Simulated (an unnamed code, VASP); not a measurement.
# Timings for NbBSe4: PBEsol and r²SCAN

The system is a crystal of composition NbBSe4. A relaxation of cell and atoms at the r²SCAN+rVV10 level (6 atoms, 6×6×6 k mesh) finished in 3.0 min in the unnamed code, on 2 threads of an Arm Neoverse V1.

Starting cell: 6 atoms, space group I222, edges of 6.476 Å, angles of 131.2°, 128.4° and 73.7°, 26.04 Å³ per atom. Relaxation of cell and atoms, run with the unnamed code. Settings: plane waves to 500 eV with PAW; a 6×6×6 k mesh; no spin polarisation. r²SCAN+rVV10 took 3.0 min on 2 threads of an Arm Neoverse V1. Result: relaxed volume 26.37 Å³/atom, gap 1.16 eV.

The cell is the same as at the start above. Single point with forces and stress, run with VASP 6.6.1. Settings: plane waves to 500 eV with PAW (B, Nb_sv, Se); a 6×6×6 k mesh; no spin polarisation; PBEsol. Result: gap 0.86 eV, pressure 0.1 GPa, largest force 0.038 eV/Å.

The r²SCAN+rVV10 run was launched with `dft run input.yaml --threads 2 --pin off --max-ram 2211MiB --backend cpu --events-out ev --progress --plain --runs-dir out`.

Each time is the wall time of a single run on a shared host, where other jobs can slow it. The times of the unnamed code are those of a development build of December 2026. Gaps are read on the k mesh, which can miss the band edges. Results belong to these settings; their convergence is not shown here.
